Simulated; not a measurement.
# C4H4O4 at 2 levels of theory: results, times and hardware

C4H4O4 (SMILES COc1coc(=O)o1) has 12 atoms, and is taken here as neutral and with spin multiplicity 1. A run at the r²SCAN-D4/def2-SVP level (132 basis functions) took 1.8 s, on 4 threads of an Arm Neoverse V1.

Neighbour distances: C–O 1.19 to 1.42 Å, C–C 1.34 Å, C–H 1.07 to 1.09 Å. Single points, computed with an electronic-structure code. Each one ran with 4 threads of an Arm Neoverse V1.

| Method | Basis | Energy (hartree) | Wall time | Notes |
| --- | --- | --- | --- | --- |
| r²SCAN-D4 | def2-SVP (132 functions) | −455.12549 | 1.8 s | no search from other starts |
| HF | STO-3G (44 functions) | −447.29472 | 0.18 s |  |

No cost ratio is given, since the runs differ in settings.

The r²SCAN-D4/def2-SVP run was launched with `dft run input.yaml --threads 4 --pin off --max-ram 7830MiB --events-out events.jsonl --progress --plain --runs-dir runs`.

Each time is the wall time of a single run on a shared host, where other jobs can slow it. The program was a development build of December 2026, and later builds may differ in speed. Unless noted, its times include a search for a lower state from other starts. Results belong to these settings; their convergence is not shown here.
